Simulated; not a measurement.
# How long does PBE0 take for C14H42Si6?

C14H42Si6 (SMILES C[Si](C)(C)[Si](C)(C)[Si](C)(C)[Si](C)(C)[Si](C)(C)[Si](C)(C)C) has 62 atoms, and is taken here as neutral and with spin multiplicity 1. A run at the PBE0-D4/def2-TZVP level (908 basis functions) finished in 6.0 s, on one NVIDIA H100 GPU and 2 threads of an AMD EPYC 7R13 (Zen 3), building on an earlier run. Every run below took under ten seconds.

Neighbour distances: Si–Si 2.36 to 2.37 Å, Si–C 1.90 to 1.91 Å, C–H 1.11 Å. Single points, run with an electronic-structure code. Settings: no search from other starts. Each run used one NVIDIA H100 GPU and 2 threads of an AMD EPYC 7R13 (Zen 3).
- PBE (STO-3G, 166 functions; also forces): 4.6 s; energy −2267.56977 hartree, dipole 0.13 D
- r²SCAN-D4 (def2-TZVP, 908 functions; density fitting; started from an earlier run): 9.5 s; energy −2295.69713 hartree, HOMO–LUMO gap 4.75 eV
- PBE0-D4 (def2-TZVP, 908 functions; density fitting; started from an earlier run): 6.0 s; energy −2294.82112 hartree, HOMO–LUMO gap 6.13 eV

No ratio to PBE/STO-3G is drawn for r²SCAN-D4/def2-TZVP or PBE0-D4/def2-TZVP, since the runs differ in settings.

The PBE0-D4/def2-TZVP run was launched with `dft run in.yaml --threads 2 --pin off --events-out ev --progress --plain --max-ram 32768MiB --backend cuda --devices 0, --max-vram 18GiB`.

Each time is the wall time of a single run on a shared host, where other jobs can slow it. Other jobs may have used the GPU too. The program was a development build of December 2026, and later builds may differ in speed. Results belong to these settings; their convergence is not shown here.
